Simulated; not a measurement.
# Timings for WAg2S4: PBE and r²SCAN

The system is a crystal of composition WAg2S4. A run at the r²SCAN level (7 atoms, 6×6×8 k mesh) finished in 65 s, on 1 thread of an Intel Xeon Platinum 8259CL (Cascade Lake). Every run below took under five minutes.

Cell: 7 atoms, space group P-42m, edges of 5.765, 5.765 and 5.480 Å, angles of 90°, 26.02 Å³ per atom. Single points with forces and stress, computed with an electronic-structure code. Settings: a 6×6×8 k mesh; no spin polarisation. Hardware for each run: 1 thread of an Intel Xeon Platinum 8259CL (Cascade Lake).

| Method | Basis | Gap (eV) | Pressure (GPa) | Largest force (eV/Å) | Wall time | Notes |
| --- | --- | --- | --- | --- | --- | --- |
| PBE | PAW, 420 eV | 0.22 | 0.0 | 0.003 | 4.1 min | also bands on a path, DOS, Bader charges, populations and fields on a grid |
| r²SCAN | PAW, 500 eV | 0.42 | −1.6 | 0.274 | 65 s |  |

No ratio is drawn from the two times, since the runs differ in settings.

The r²SCAN run was launched with `dft run input.yaml --threads 1 --pin off --max-ram 2560MiB --backend cpu --events-out ev --progress --plain --runs-dir out`.

Times are wall-clock times, each measured once on a shared host, where other jobs can slow it. The program was a development build of December 2026, and later builds may differ in speed. Gaps are read on the k mesh, which can miss the band edges. The results hold for the settings shown, and need not be converged.
